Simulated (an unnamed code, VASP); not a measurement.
# The cost of calculations on Li4ZrN2

The system is a crystal of composition Li4ZrN2. A run at the r²SCAN level (7 atoms, 10×10×8 k mesh) took 44 s in the unnamed code, on 1 thread of an AMD EPYC 9R45 (Zen 5).

Starting cell: 7 atoms, space group Cm, edges of 5.962, 5.962 and 5.028 Å, angles of 111.6°, 111.6° and 35.3°, 13.60 Å³ per atom. Relaxation of cell and atoms, computed with VASP 6.6.1. Settings: plane waves to 600 eV with PAW (Li_sv, N, Zr_sv); a 10×10×8 k mesh; no spin polarisation; PBE. Result: relaxed volume 13.56 Å³/atom, gap 0.20 eV.

Another cell: 7 atoms, space group Cm, edges of 5.963, 5.963 and 5.024 Å, angles of 111.6°, 111.6° and 35.3°, 13.60 Å³ per atom. Single point with forces and stress, computed with the unnamed code. Settings: plane waves to 500 eV with PAW; a 10×10×8 k mesh; no spin polarisation. r²SCAN took 44 s on 1 thread of an AMD EPYC 9R45 (Zen 5). Result: gap 0.29 eV, pressure −0.7 GPa, largest force 0.166 eV/Å.

The r²SCAN run was launched with `dft run input.yaml --threads 1 --pin off --max-ram 2560MiB --backend cpu --events-out ev --progress --plain --runs-dir out`.

Times are wall-clock times, each measured once on a shared host, where other jobs can slow it. The unnamed code was a development build of December 2026, and later builds may differ in speed. Gaps are read on the k mesh, which can miss the band edges. Results belong to these settings; their convergence is not shown here.
